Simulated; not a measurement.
# C3H8BClO2: results and run times by method

C3H8BClO2 (SMILES CC(C)OB(O)Cl) has 15 atoms, and is taken here as neutral and with spin multiplicity 1. A run at the CCSD(T)/def2-TZVPP level (340 basis functions) finished in 13 s, on one NVIDIA H100 GPU and 2 threads of an AMD EPYC 7R13 (Zen 3). Every run below took under a minute.

Neighbour distances include: B–Cl 1.77 Å, C–O 1.43 Å, B–O 1.35 Å, C–C 1.51 Å. Single points, computed with an electronic-structure code. Each run used one NVIDIA H100 GPU and 2 threads of an AMD EPYC 7R13 (Zen 3).

| Method | Basis | Energy (hartree) | Correlation energy (hartree) | HOMO–LUMO gap (eV) | Dipole (D) | Wall time | Notes |
| --- | --- | --- | --- | --- | --- | --- | --- |
| PBE-D4 | def2-TZVPP (340 functions) | −754.37860 | – | 7.13 | 2.60 | 4.3 s | also forces |
| r²SCAN-D4 | def2-TZVPP (340 functions) | −754.73529 | – | 8.04 | 2.68 | 5.5 s | also forces |
| PBE0-D4 | def2-TZVPP (340 functions) | −754.44239 | – | 9.47 | – | 6.5 s |  |
| ωB97M-V | def2-TZVPP (340 functions) | −754.78500 | – | 13.16 | 2.66 | 6.5 s | also forces |
| ωB97X-V | def2-TZVPP (340 functions) | −754.76940 | – | 13.73 | – | 6.0 s |  |
| B2PLYP | def2-TZVPP (340 functions) | −754.56196 | – | – | – | 4.2 s | 11 frozen orbitals |
| MP2 | def2-QZVPP (652 functions) | −753.87308 | −1.37843 | – | – | 5.0 s | 11 frozen orbitals |
| CCSD(T) | def2-TZVPP (340 functions) | −753.85522 | −1.38703 | – | – | 13 s | 11 frozen orbitals |

No ratio to PBE-D4/def2-TZVPP is drawn for the higher levels, because of different settings or a GPU on a shared host.

The CCSD(T)/def2-TZVPP run was launched with `dft run in.yaml --threads 2 --pin off --events-out ev --progress --plain --max-ram 22528MiB --backend cuda --devices 0, --max-vram 18GiB`.

Each time is the wall time of a single run on a host shared with other jobs, which makes it rough. Other jobs may have used the GPU too. The times of the program are those of a development build of December 2026. Unless noted, its times include a search for a lower state from other starts. The results hold for the settings shown, and need not be converged.
